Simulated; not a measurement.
# How long does r²SCAN take for CH2BeO?

CH2BeO has 5 atoms, and is taken here as neutral and with spin multiplicity 1. A run at the r²SCAN-D4/def2-SVP level (47 basis functions) needed 1.5 s, on 1 thread of an Intel Xeon at 2.5 GHz (Skylake/Cascade Lake). Every run below took under ten seconds.

Neighbour distances: C–O 1.14 Å, Be–O 1.74 Å, Be–C 1.91 Å, Be–H 1.29 to 1.31 Å. Single points, computed with an electronic-structure code. Hardware for each run: 1 thread of an Intel Xeon at 2.5 GHz (Skylake/Cascade Lake).
- r²SCAN-D4 (def2-SVP, 47 functions; no search from other starts): 1.5 s; energy −129.00769 hartree
- HF (STO-3G, 17 functions): 0.21 s; energy −126.77184 hartree

No ratio is drawn from the two times, since the runs differ in settings.

The r²SCAN-D4/def2-SVP run was launched with `dft run input.yaml --threads 1 --pin off --max-ram 2610MiB --events-out events.jsonl --progress --plain --runs-dir runs`.

Times are wall-clock times, each measured once on a host shared with other jobs, which makes it rough. The times of the program are those of a development build of December 2026. Unless noted, its times include a search for a lower state from other starts. Results belong to these settings; their convergence is not shown here.
